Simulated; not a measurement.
# Timings for Al3Si13C13N3: PBEsol and HSE06

The system is a periodic cell of composition Al3Si13C13N3. A run at the HSE06 level (192 atoms, 1×1×1 k mesh) took 90 s, on one NVIDIA GB300 GPU and 8 threads of an Arm Neoverse V2.

Cell: 192 atoms, space group P1, edges of 12.339, 16.096 and 10.092 Å, angles of 90°, 10.44 Å³ per atom. Single point with forces, populations and analysis of states, computed with an electronic-structure code. Settings: plane waves to 420 eV with PAW; a 1×1×1 k mesh; no spin polarisation. HSE06 took 90 s on one NVIDIA GB300 GPU and 8 threads of an Arm Neoverse V2. Result: gap 1.38 eV, largest force 0.304 eV/Å.

Starting cell: 192 atoms, space group P1, edges of 12.333, 16.021 and 10.071 Å, angles of 90°, 10.36 Å³ per atom. Relaxation of the atoms and part of the cell, run with an electronic-structure code. Further output: populations. Settings: plane waves to 420 eV with PAW; a 1×1×1 shifted k mesh; no spin polarisation. PBEsol took 20 s on one NVIDIA GB300 GPU and 8 threads of an Arm Neoverse V2. Result: relaxed volume 10.44 Å³/atom, gap 0.94 eV.

The HSE06 run was launched with `dft run in.yaml --threads 8 --pin off --max-ram 118750MiB --runs-dir r --events-out ev --progress --plain --backend cuda --devices 0,`.

Times are wall-clock times, each measured once on a shared host, where other jobs can slow it. Other jobs may have used the GPU too. The times of the program are those of a development build of December 2026. Gaps are read on the k mesh, which can miss the band edges. Results belong to these settings; their convergence is not shown here.
